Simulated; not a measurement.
# How long does CCSD(T) take for Na2Cl3?

Na2Cl3 has 5 atoms, and is taken here as neutral and with spin multiplicity 2. A run at the CCSD(T)/def2-SVP level (84 basis functions) finished in 9.5 s, on 4 threads of an Arm Neoverse V1, building on an earlier run.

Neighbour distances: Na–Cl 2.52 to 2.64 Å, Na–Na 3.75 Å. Single points, run with an electronic-structure code. Settings: unrestricted; no search from other starts; started from an earlier run. Hardware for each run: 4 threads of an Arm Neoverse V1.

| Method | Basis | Energy (hartree) | Correlation energy (hartree) | Dipole (D) | Wall time | Notes |
| --- | --- | --- | --- | --- | --- | --- |
| PBE-D4 | def2-TZVP (175 functions) | −1704.60328 | – | 7.54 | 8.5 s | also forces |
| revPBE-D4 | def2-TZVP (175 functions) | −1705.06853 | – | – | 8.5 s |  |
| r²SCAN-D4 | def2-TZVP (175 functions) | −1705.24831 | – | – | 22 s |  |
| HF | def2-TZVP (175 functions) | −1702.42153 | – | – | 7.5 s |  |
| PBE0-D4 | def2-TZVP (175 functions) | −1704.72748 | – | – | 15 s |  |
| r²SCAN0-D4 | def2-TZVP (175 functions) | −1705.21023 | – | – | 27 s |  |
| MP2 | def2-TZVP (175 functions) | −1703.30375 | −0.88219 | – | 6.5 s | 17 frozen orbitals |
| CCSD(T) | def2-SVP (84 functions) | −1702.28555 | −0.44039 | – | 9.5 s | 17 frozen orbitals |

No ratio to PBE-D4/def2-TZVP is drawn for the higher levels, since the runs differ in settings.

The CCSD(T)/def2-SVP run was launched with `dft run in.yaml --threads 4 --pin off --events-out ev --progress --plain --max-ram 4787MiB`.

Times are wall-clock times, each measured once on a shared host, where other jobs can slow it. The times of the program are those of a development build of December 2026. The results hold for the settings shown, and need not be converged.
